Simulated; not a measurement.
# Timings for Ga96CN95: PBE and HSE06

The system is a supercell of composition Ga96CN95. A run at the HSE06 level (192 atoms, 1×1×1 shifted k mesh) finished in 8.0 min, on one NVIDIA GB200 GPU and 8 threads of an Arm Neoverse V2. Every run below took under ten minutes.

Cell: 192 atoms, edges of 12.731, 16.538 and 10.371 Å, angles of 90°, 11.37 Å³ per atom. Single point with forces, populations and analysis of states, computed with an electronic-structure code. Settings: plane waves to 420 eV with PAW; a 1×1×1 shifted k mesh; spin-polarised; symmetry off. HSE06 took 8.0 min on one NVIDIA GB200 GPU and 8 threads of an Arm Neoverse V2. Result: gap 0.86 eV, largest force 0.940 eV/Å, net moment 1.00 μB.

The forces show that the atoms are well away from equilibrium.

Another structure of this composition, at the start: 192 atoms, edges of 12.874, 12.874 and 15.731 Å, angles of 90°, 90° and 120°, 11.76 Å³ per atom. Relaxation of the atoms, run with an electronic-structure code. Settings: plane waves to 420 eV with PAW (an earlier set); a 1×1×1 k mesh; spin-polarised; total moment held. PBE took 49 s on one NVIDIA H100 GPU and 4 threads of an AMD EPYC 7R13 (Zen 3). Result: gap 0.11 eV, net moment 1.00 μB.

The HSE06 run was launched with `dft run in.yaml --threads 8 --pin off --max-ram 118750MiB --runs-dir r --events-out ev --progress --plain --backend cuda --devices 0, --max-vram 170GiB`.

Each time is the wall time of a single run on a shared host, where other jobs can slow it. Other jobs may have used the GPU too. The times of the program are those of a development build of December 2026. With spin, its times can include a search for a lower state. Gaps lie between the cell's highest filled and lowest empty level on the k mesh. The results hold for the settings shown, and need not be converged.
